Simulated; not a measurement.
# Timings for C3H6Al2: HF and r²SCAN

C3H6Al2 has 11 atoms, and is taken here as neutral and with spin multiplicity 1. A run at the r²SCAN-D4/def2-SVP level (108 basis functions) took 2.0 s, on 2 threads of an Arm Neoverse V2.

Neighbour distances include: Al–Al 2.60 Å, Al–C 2.01 to 2.02 Å, C–C 1.29 to 1.31 Å, Al–H 1.56 to 1.65 Å. Single points, computed with an electronic-structure code. Each run used 2 threads of an Arm Neoverse V2.
- r²SCAN-D4 (def2-SVP, 108 functions; no search from other starts): 2.0 s; energy −602.32720 hartree
- HF (STO-3G, 39 functions): 0.18 s; energy −593.57534 hartree

No cost ratio is given, since the runs differ in settings.

The r²SCAN-D4/def2-SVP run was launched with `dft run input.yaml --threads 2 --pin off --max-ram 4350MiB --events-out events.jsonl --progress --plain --runs-dir runs`.

Each time is the wall time of a single run on a shared host, where other jobs can slow it. The times of the program are those of a development build of December 2026. Unless noted, its times include a search for a lower state from other starts. Results belong to these settings; their convergence is not shown here.
